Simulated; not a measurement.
How long does r²SCAN take for MgH2SeO5?

The system is a crystal of composition MgH2SeO5. A run at the r²SCAN level (18 atoms, 5×5×3 k mesh) took 76 s, on 1 thread of an Arm Neoverse V1. Every run below took under five minutes.

Cell: 18 atoms, space group C2/c, edges of 5.419, 5.419 and 7.783 Å, angles of 106.6°, 106.6° and 99°, 11.26 Å³ per atom. Single points with forces, stress, populations and field gradients, computed with an electronic-structure code. Settings: a 5×5×3 k mesh; no spin polarisation. Each one ran with 1 thread of an Arm Neoverse V1.

Method  Basis        Gap (eV)  Pressure (GPa)  Largest force (eV/Å)  Wall time  Notes
PBE     PAW, 420 eV  3.45      −0.8            0.273                 44 s       also fields on a grid
r²SCAN  PAW, 500 eV  4.09      −6.0            0.928                 76 s

No ratio is drawn from the two times, since the runs differ in settings.

The r²SCAN run was launched with:
    dft run input.yaml --threads 1 --pin off --max-ram 2560MiB --backend cpu --events-out ev --progress --plain --runs-dir out

Each time is the wall time of a single run on a host shared with other jobs, which makes it rough. The program was a development build of December 2026, and later builds may differ in speed. Gaps are read on the k mesh, which can miss the band edges. Results belong to these settings; their convergence is not shown here.
